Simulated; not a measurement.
# What LDA and r²SCAN cost for AcCl3

The system is a crystal of composition AcCl3. A run at the r²SCAN level (8 atoms, 4×4×6 k mesh) took 25 s, on 4 threads of an Arm Neoverse V1. Every run below took under a minute.

Cell: 8 atoms, space group P6_3/m, edges of 7.766, 7.766 and 4.569 Å, angles of 90°, 90° and 120°, 29.82 Å³ per atom. Single points with forces, stress and populations, run with an electronic-structure code. Settings: plane waves to 600 eV with PAW; a 4×4×6 k mesh; no spin polarisation. Each one ran with 4 threads of an Arm Neoverse V1.

| Method | Gap (eV) | Pressure (GPa) | Largest force (eV/Å) | Wall time | Notes |
| --- | --- | --- | --- | --- | --- |
| LDA | 4.83 | −3.8 | 0.239 | 13 s |  |
| PBEsol | 4.94 | −2.3 | 0.157 | 13 s |  |
| r²SCAN | 5.61 | −0.4 | 0.007 | 25 s | also fields on a grid |

No ratio to LDA is drawn for r²SCAN, since the runs differ in settings. The gap is 0.78 eV wider with r²SCAN than with LDA.

Starting cell: 8 atoms, space group P6_3/m, edges of 7.599, 7.599 and 4.541 Å, angles of 90°, 90° and 120°, 28.39 Å³ per atom. Relaxation at fixed volume, computed with an electronic-structure code. Settings: plane waves to 600 eV with PAW; a 4×4×6 k mesh; no spin polarisation. r²SCAN-D3(BJ)-ATM took 44 s on 8 threads of an Arm Neoverse N1. Result: gap 5.60 eV.

The r²SCAN run was launched with `dft run input.yaml --threads 4 --pin off --max-ram 8192MiB --backend cpu --events-out ev --progress --plain --runs-dir out`.

Times are wall-clock times, each measured once on a host shared with other jobs, which makes it rough. The program was a development build of December 2026, and later builds may differ in speed. Gaps are read on the k mesh, which can miss the band edges. The results hold for the settings shown, and need not be converged.
